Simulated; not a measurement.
# C2H5GeNa: results and run times by method

C2H5GeNa has 9 atoms, and is taken here as neutral and with spin multiplicity 1. A run at the CCSD(T)/def2-SVP level (100 basis functions) finished in 16 s, on 2 threads of an Intel Xeon at 2.5 GHz (Skylake/Cascade Lake).

Neighbour distances include: Na–Ge 2.69 Å, Ge–C 2.03 to 2.18 Å, Na–C 2.61 Å, C–C 1.49 Å. Single points, run with an electronic-structure code. Each one ran with 2 threads of an Intel Xeon at 2.5 GHz (Skylake/Cascade Lake).
- MP2 (def2-TZVPP, 212 functions; 12 frozen orbitals): 12 s; energy −2316.62984 hartree, correlation energy −0.78831 hartree
- CCSD(T) (def2-SVP, 100 functions; 12 frozen orbitals): 16 s; energy −2316.01003 hartree, correlation energy −0.57744 hartree

No ratio is drawn from the two times, since the runs differ in settings.

The CCSD(T)/def2-SVP run was launched with `dft run input.yaml --threads 2 --pin off --max-ram 4350MiB --events-out events.jsonl --progress --plain --runs-dir runs`.

Times are wall-clock times, each measured once on a host shared with other jobs, which makes it rough. The times of the program are those of a development build of December 2026. Unless noted, its times include a search for a lower state from other starts. The results hold for the settings shown, and need not be converged.
